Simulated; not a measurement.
# C4H7FSeSi at 2 levels of theory: results, times and hardware

C4H7FSeSi (SMILES C=C1C[SiH]([SeH])C1F) has 14 atoms, and is taken here as neutral and with spin multiplicity 1. A run at the r²SCAN-D4/def2-SVP level (155 basis functions) took 2.5 s, on 4 threads of an Arm Neoverse V1. Every run below took under ten seconds.

Neighbour distances include: Si–Se 2.29 Å, Si–C 1.91 to 1.94 Å, C–F 1.38 Å, C–C 1.32 to 1.51 Å. Single points, run with an electronic-structure code. Each one ran with 4 threads of an Arm Neoverse V1.

| Method | Basis | Energy (hartree) | Wall time | Notes |
| --- | --- | --- | --- | --- |
| r²SCAN-D4 | def2-SVP (155 functions) | −2946.75512 | 2.5 s | no search from other starts |
| HF | STO-3G (59 functions) | −2910.88179 | 0.28 s |  |

No ratio is drawn from the two times, since the runs differ in settings.

The r²SCAN-D4/def2-SVP run was launched with `dft run input.yaml --threads 4 --pin off --max-ram 7830MiB --events-out events.jsonl --progress --plain --runs-dir runs`.

Times are wall-clock times, each measured once on a shared host, where other jobs can slow it. The program was a development build of December 2026, and later builds may differ in speed. Unless noted, its times include a search for a lower state from other starts. Results belong to these settings; their convergence is not shown here.
